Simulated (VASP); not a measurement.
# Ga9N7 at 2 levels of theory: results, times and hardware

The system is a supercell of composition Ga9N7. A run at the r²SCAN level (16 atoms, 4×4×1 shifted k mesh) took 9.7 min in VASP, with 1 MPI rank on an AMD EPYC (Zen 5).

Starting cell: 16 atoms, edges of 5.243, 6.437 and 6.437 Å, angles of 120°, 90° and 90°, 11.76 Å³ per atom. Relaxation of the atoms, run with VASP 6.6.1. Settings: plane waves to 520 eV with PAW (Ga_d, N); a 4×4×4 k mesh; no spin polarisation. PBE took 23 min with 4 MPI ranks on an Intel Xeon Platinum 8375C (Ice Lake). Result: no gap.

Another structure of this composition: 16 atoms, edges of 6.423, 3.212 and 10.357 Å, angles of 90°, 90° and 120°, 11.56 Å³ per atom. Single point with forces and stress, computed with VASP 6.6.1. Settings: plane waves to 580 eV with PAW (Ga_d, N); a 4×4×1 shifted k mesh; no spin polarisation. r²SCAN took 9.7 min with 1 MPI rank on an AMD EPYC (Zen 5). Result: no gap, pressure 16.3 GPa, largest force 0.079 eV/Å.

The time of r²SCAN includes a first step with PBE, which took 2.6 min.

Each step of the r²SCAN run was launched with `mpirun -np 1 vasp_std > vasp.out`.

Times are wall-clock times, each measured once on a shared host, where other jobs can slow it. The 4×4×1 mesh is coarse, and a denser one would cost more. Results belong to these settings; their convergence is not shown here.
